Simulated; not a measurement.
# The cost of calculations on NaC4H3O5

The system is a periodic cell of composition NaC4H3O5. A run at the r²SCAN level (26 atoms, 8×4×4 k mesh) took 3.3 min, on 2 threads of an Arm Neoverse V1. Every run below took under five minutes.

Starting cell: 26 atoms, space group Pc, edges of 3.649, 8.147 and 9.413 Å, angles of 90°, 98.1° and 90°, 10.66 Å³ per atom. Relaxation of cell and atoms, run with an electronic-structure code. Further output: fields on a grid. Settings: plane waves to 420 eV with PAW; a 6×4×2 k mesh; no spin polarisation. PBE-D3(BJ) took 47 s on 4 threads of an Arm Neoverse V2. Result: relaxed volume 10.69 Å³/atom, gap 2.68 eV.

Another cell: 26 atoms, space group Pc, edges of 3.624, 8.132 and 9.392 Å, angles of 90°, 98° and 90°, 10.54 Å³ per atom. Single point with forces, stress, populations and field gradients, run with an electronic-structure code. Settings: plane waves to 500 eV with PAW; an 8×4×4 k mesh; no spin polarisation. r²SCAN took 3.3 min on 2 threads of an Arm Neoverse V1. Result: gap 3.04 eV, pressure −2.1 GPa, largest force 0.571 eV/Å.

The forces show that the atoms are well away from equilibrium.

The r²SCAN run was launched with `dft run input.yaml --threads 2 --pin off --max-ram 5120MiB --backend cpu --events-out ev --progress --plain --runs-dir out`.

Each time is the wall time of a single run on a host shared with other jobs, which makes it rough. The times of the program are those of a development build of December 2026. Gaps are read on the k mesh, which can miss the band edges. Results belong to these settings; their convergence is not shown here.
